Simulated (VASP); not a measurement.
# Timings for Na4NO: PBE, r²SCAN and more

The system is a crystal of composition Na4NO. A run at the r²SCAN level (6 atoms, 10×10×6 k mesh) took 22 min in VASP, with 1 MPI rank on an Intel Xeon.

Cell: 6 atoms, space group P4/mmm, edges of 4.015, 4.015 and 5.875 Å, angles of 90°, 15.78 Å³ per atom. Single points with forces and stress, computed with VASP 6.6.1.

| Method | Basis | k mesh | Gap (eV) | Pressure (GPa) | Largest force (eV/Å) | Net moment (μB) | Wall time | Hardware | Notes |
| --- | --- | --- | --- | --- | --- | --- | --- | --- | --- |
| LDA | PAW (N, Na_pv, O), 600 eV | 3×3×3 | none | −4.5 | 0.038 | – | 11 s | 1 MPI rank, Intel Xeon | no spin polarisation |
| PBE | PAW (N, Na_pv, O), 600 eV | 10×10×6 | none | −0.3 | 0.022 | 1.00 | 5.7 min | 1 MPI rank, AMD EPYC (Zen 5) | spin-polarised; also populations |
| r²SCAN | PAW (N, Na_pv, O), 660 eV | 10×10×6 | none | −2.4 | 0.051 | 1.00 | 22 min | 1 MPI rank, Intel Xeon | spin-polarised; also populations and fields on a grid |

No ratio to PBE is drawn for r²SCAN, since the runs differ in hardware and settings. The time of r²SCAN includes a first step with PBE, which took 6.2 min.

Each step of the r²SCAN run was launched with `mpirun -np 1 vasp_std > vasp.out`.

Times are wall-clock times, each measured once on a shared host, where other jobs can slow it. The 3×3×3 mesh is coarse, and a denser one would cost more. Results belong to these settings; their convergence is not shown here.
